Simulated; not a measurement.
GaPH at 11 levels of theory: results, times and hardware

GaPH has 3 atoms, and is taken here as neutral and with spin multiplicity 2. A run at the CCSDT(Q)/cc-pVDZ level (50 basis functions) took 36 s, on 1 thread of an Arm Neoverse V2.

Neighbour distances: Ga–P 2.45 Å, P–H 1.43 Å. Single points, run with an electronic-structure code.

Method    Basis                       Energy (hartree)  Correlation energy (hartree)  Wall time  Hardware                                            Notes
PBE       cc-pVDZ (50 functions)      −2266.28520       –                             4.1 s      1 thread, Arm Neoverse V2                           unrestricted
revPBE    cc-pVDZ (50 functions)      −2266.53544       –                             4.0 s      1 thread, Arm Neoverse V2                           unrestricted
r²SCAN    cc-pVDZ (50 functions)      −2266.69149       –                             13 s       1 thread, Arm Neoverse V2                           unrestricted
HF        cc-pVDZ (50 functions)      −2264.51770       –                             3.1 s      1 thread, Arm Neoverse V2                           unrestricted
B3LYP     cc-pVDZ (50 functions)      −2266.80835       –                             6.5 s      1 thread, Arm Neoverse V2                           unrestricted
PBE0      cc-pVDZ (50 functions)      −2266.35273       –                             6.5 s      1 thread, Arm Neoverse V2                           unrestricted
ωB97M-V   cc-pVDZ (50 functions)      −2266.60857       –                             28 s       1 thread, Arm Neoverse V2                           unrestricted
B2PLYP    cc-pVDZ (50 functions)      −2266.18601       –                             7.5 s      1 thread, Arm Neoverse V2                           19 frozen orbitals; unrestricted
RPA@PBE   cc-pVDZ (50 functions)      −2264.77666       −0.28638                      8.0 s      1 thread, Arm Neoverse V2                           19 frozen orbitals; unrestricted
CCSD(T)   cc-pVDZ (50 functions)      −2264.69782       −0.18012                      21 s       1 thread, Arm Neoverse V2                           19 frozen orbitals; unrestricted
CCSD(T)   def2-TZVPP (104 functions)  −2264.77869       −0.22555                      16 s       1 × NVIDIA H100 + 2 threads, AMD EPYC 7R13 (Zen 3)  19 frozen orbitals; restricted open-shell
CCSDT(Q)  cc-pVDZ (50 functions)      −2264.69924       −0.18154                      36 s       1 thread, Arm Neoverse V2                           19 frozen orbitals; unrestricted

No ratio to PBE/cc-pVDZ is drawn for the higher levels, because of different hardware or settings or searches for a lower state. CCSDT(Q)/cc-pVDZ lies 1.42 millihartree below CCSD(T)/cc-pVDZ.

The CCSDT(Q)/cc-pVDZ run was launched with:
    dft run in.yaml --threads 1 --pin off --events-out ev --progress --plain --max-ram 2393MiB

Times are wall-clock times, each measured once on a shared host, where other jobs can slow it. Other jobs may have used the GPU too. The times of the program are those of a development build of December 2026. Unless noted, its times include a search for a lower state from other starts. The results hold for the settings shown, and need not be converged.
